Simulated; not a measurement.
# The cost of calculations on K4F4

K4F4 has 8 atoms, and is taken here with a charge of +1 and with spin multiplicity 2. A run at the RPA@PBE/def2-TZVP level (256 basis functions) needed 26 s, on 4 threads of an Arm Neoverse V2, building on an earlier run. Every run below took under five minutes.

Neighbour distances: K–K 3.81 to 4.82 Å, K–F 2.40 to 2.78 Å. Single points, computed with an electronic-structure code. Settings: unrestricted; no search from other starts. Each run used 4 threads of an Arm Neoverse V2.

| Method | Basis | Energy (hartree) | Correlation energy (hartree) | Wall time | Notes |
| --- | --- | --- | --- | --- | --- |
| PBE-D4 | def2-TZVP (256 functions) | −2798.11668 | – | 12 s | started from an earlier run; also forces |
| revPBE-D4 | def2-TZVP (256 functions) | −2798.81909 | – | 11 s | started from an earlier run |
| r²SCAN-D4 | def2-TZVP (256 functions) | −2799.05333 | – | 32 s | started from an earlier run |
| HF | STO-3G (72 functions) | −2764.51376 | – | 1.2 s |  |
| BHLYP-D4 | def2-TZVP (256 functions) | −2799.20782 | – | 95 s | started from an earlier run |
| PBE0-D4 | def2-TZVP (256 functions) | −2798.26504 | – | 76 s | started from an earlier run |
| r²SCANh-D4 | def2-TZVP (256 functions) | −2799.01828 | – | 1.8 min | started from an earlier run |
| MP2 | def2-TZVP (256 functions) | −2796.27850 | −1.65269 | 20 s | 24 frozen orbitals; started from an earlier run |
| RPA@PBE | def2-TZVP (256 functions) | −2797.13139 | −2.67113 | 26 s | 24 frozen orbitals; started from an earlier run |

No ratio to PBE-D4/def2-TZVP is drawn for the higher levels, since the runs differ in settings.

The RPA@PBE/def2-TZVP run was launched with `dft run in.yaml --threads 4 --pin off --events-out ev --progress --plain --max-ram 4787MiB`.

Each time is the wall time of a single run on a shared host, where other jobs can slow it. The times of the program are those of a development build of December 2026. The results hold for the settings shown, and need not be converged.
